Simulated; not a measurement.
# What r²SCAN and CCSD(T) cost for C4H5N3O

C4H5N3O (SMILES OCc1ncncn1) has 13 atoms, and is taken here as neutral and with spin multiplicity 1. A run at the CCSD(T)/def2-SVP level (137 basis functions) needed 32 s, on 4 threads of an Arm Neoverse V1. Every run below took under a minute.

Neighbour distances include: C–O 1.39 Å, C–N 1.33 to 1.34 Å, C–C 1.50 Å, O–H 0.98 Å. Single points, run with an electronic-structure code. Each run used 4 threads of an Arm Neoverse V1.

| Method | Basis | Energy (hartree) | Correlation energy (hartree) | HOMO–LUMO gap (eV) | Dipole (D) | Wall time | Notes |
| --- | --- | --- | --- | --- | --- | --- | --- |
| PBE0 | def2-SVPD (203 functions) | −394.19652 | – | 6.12 | 1.63 | 5.1 s | also forces |
| MP2 | def2-TZVPP (318 functions) | −394.18612 | −1.44673 | – | – | 8.1 s | 8 frozen orbitals |
| CCSD(T) | def2-SVP (137 functions) | −393.54186 | −1.25705 | – | – | 32 s | 8 frozen orbitals |

No ratio to PBE0/def2-SVPD is drawn for MP2/def2-TZVPP or CCSD(T)/def2-SVP, since the runs differ in settings.

Another geometry was used too. Neighbour distances include: C–O 1.40 Å, C–N 1.32 to 1.33 Å, C–C 1.49 Å, O–H 0.97 Å. Single point, computed with an electronic-structure code. Settings: def2-SVP (137 functions); no search from other starts. r²SCAN-D4 took 1.9 s on 4 threads of an Arm Neoverse V1. Result: energy −394.39119 hartree.

The CCSD(T)/def2-SVP run was launched with `dft run input.yaml --threads 4 --pin off --max-ram 7830MiB --events-out events.jsonl --progress --plain --runs-dir runs`.

Each time is the wall time of a single run on a host shared with other jobs, which makes it rough. The program was a development build of December 2026, and later builds may differ in speed. Unless noted, its times include a search for a lower state from other starts. Results belong to these settings; their convergence is not shown here.
